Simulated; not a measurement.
# HSO2Br: results and run times by method

HSO2Br (SMILES Br.O=S=O) has 5 atoms, and is taken here as neutral and with spin multiplicity 1. A run at the CCSD(T)/def2-TZVPPD level (205 basis functions) finished in 90 s, on 4 threads of an Arm Neoverse V1. Every run below took under five minutes.

Neighbour distances: S–O 1.43 to 1.44 Å, Br–H 1.43 Å. No bond of normal length joins HBr and SO2, which come within 2.13 Å. Single points, computed with an electronic-structure code. Each run used 4 threads of an Arm Neoverse V1.

| Method | Basis | Energy (hartree) | Correlation energy (hartree) | HOMO–LUMO gap (eV) | Wall time | Notes |
| --- | --- | --- | --- | --- | --- | --- |
| BLYP-D4 | def2-TZVPPD (205 functions) | −3123.50271 | – | – | 1.9 s |  |
| PBE-D4 | def2-TZVPPD (205 functions) | −3122.78042 | – | – | 1.6 s |  |
| B97M-V | def2-TZVPPD (205 functions) | −3122.86152 | – | – | 6.5 s |  |
| r²SCAN-D4 | def2-TZVPPD (205 functions) | −3123.36429 | – | – | 3.1 s |  |
| HF | STO-3G (38 functions) | −3085.83718 | – | – | 0.10 s |  |
| B3LYP-D4 | def2-TZVPPD (205 functions) | −3123.52376 | – | – | 2.5 s |  |
| PBE0-D4 | def2-TZVPPD (205 functions) | −3122.87987 | – | 4.49 | 2.5 s |  |
| ωB97M-V | def2-TZVPPD (205 functions) | −3123.27160 | – | – | 7.0 s |  |
| B2PLYP | def2-TZVPPD (205 functions) | −3122.87955 | – | – | 4.3 s | 16 frozen orbitals |
| MP2 | def2-QZVPPD (342 functions) | −3121.69663 | −1.31954 | – | 11 s | 16 frozen orbitals |
| CCSD(T) | def2-TZVPPD (205 functions) | −3121.30687 | −0.99786 | – | 90 s | 16 frozen orbitals |

At the same numerical settings on the same kind of machine, ωB97M-V/def2-TZVPPD took about 4.5 times as long as PBE-D4/def2-TZVPPD, B2PLYP/def2-TZVPPD about 2.7 times and CCSD(T)/def2-TZVPPD about 58 times. No ratio to PBE-D4/def2-TZVPPD is drawn for MP2/def2-QZVPPD, since the runs differ in settings.

The CCSD(T)/def2-TZVPPD run was launched with `dft run in.yaml --threads 4 --pin off --events-out ev --progress --plain --max-ram 9574MiB`.

Each time is the wall time of a single run on a host shared with other jobs, which makes it rough. The times of the program are those of a development build of December 2026. Unless noted, its times include a search for a lower state from other starts. Results belong to these settings; their convergence is not shown here.
